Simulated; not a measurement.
# How long does CCSD(T) take for C7H4BrCoO2?

C7H4BrCoO2 has 15 atoms, and is taken here as neutral and with spin multiplicity 1. A run at the CCSD(T)/def2-SVP level (209 basis functions) took 11 s, on one NVIDIA H100 GPU and 2 threads of an AMD EPYC 7R13 (Zen 3), building on an earlier run.

Neighbour distances include: C–Br 1.88 Å, Co–C 1.72 to 2.11 Å, C–O 1.15 Å, C–C 1.41 to 1.45 Å. Single points, run with an electronic-structure code. Settings: no search from other starts.

| Method | Basis | Energy (hartree) | Correlation energy (hartree) | HOMO–LUMO gap (eV) | Dipole (D) | Wall time | Hardware | Notes |
| --- | --- | --- | --- | --- | --- | --- | --- | --- |
| LDA | def2-TZVP (396 functions) | −4367.21683 | – | 2.54 | – | 6.0 s | 1 × NVIDIA H100 + 2 threads, AMD EPYC 7R13 (Zen 3) | started from an earlier run |
| PBE-D4 | def2-TZVP (396 functions) | −4375.71613 | – | 2.56 | 2.84 | 4.6 s | 1 × NVIDIA H100 + 2 threads, AMD EPYC 7R13 (Zen 3) | started from an earlier run; also forces |
| r²SCAN-D4 | def2-TZVP (396 functions) | −4376.53968 | – | 2.85 | – | 4.2 s | 1 × NVIDIA H100 + 2 threads, AMD EPYC 7R13 (Zen 3) | started from an earlier run |
| HF | 6-31G (143 functions) | −4370.00786 | – | 10.72 | – | 5.5 s | 2 threads, AMD EPYC 7R13 (Zen 3) |  |
| B3LYP-D4 | 6-31G (143 functions) | −4375.96038 | – | 4.48 | – | 9.0 s | 2 threads, AMD EPYC 7R13 (Zen 3) |  |
| HSE06-D4 | def2-TZVP (396 functions) | −4375.72485 | – | 4.30 | – | 7.5 s | 1 × NVIDIA H100 + 2 threads, AMD EPYC 7R13 (Zen 3) | started from an earlier run |
| PBE0-D4 | def2-TZVP (396 functions) | −4375.74788 | – | 5.08 | – | 3.3 s | 1 × NVIDIA H100 + 2 threads, AMD EPYC 7R13 (Zen 3) | started from an earlier run |
| MP2 | def2-TZVP (396 functions) | −4373.59384 | −2.66367 | – | – | 8.0 s | 1 × NVIDIA H100 + 2 threads, AMD EPYC 7R13 (Zen 3) | 23 frozen orbitals; started from an earlier run |
| RPA@PBE | def2-TZVP (396 functions) | −4374.49249 | −3.78702 | – | – | 11 s | 1 × NVIDIA H100 + 2 threads, AMD EPYC 7R13 (Zen 3) | 23 frozen orbitals; started from an earlier run |
| CCSD(T) | def2-SVP (209 functions) | −4372.09140 | −2.14538 | – | – | 11 s | 1 × NVIDIA H100 + 2 threads, AMD EPYC 7R13 (Zen 3) | 23 frozen orbitals; started from an earlier run |

On like hardware and at like settings, B3LYP-D4/6-31G took about 1.6 times as long as HF/6-31G. No ratio to HF/6-31G is drawn for the other higher levels, since the runs differ in hardware and settings.

The CCSD(T)/def2-SVP run was launched with `dft run in.yaml --threads 2 --pin off --events-out ev --progress --plain --max-ram 32768MiB --backend cuda --devices 0, --max-vram 18GiB`.

Times are wall-clock times, each measured once on a shared host, where other jobs can slow it. Other jobs may have used the GPU too. The program was a development build of December 2026, and later builds may differ in speed. The results hold for the settings shown, and need not be converged.
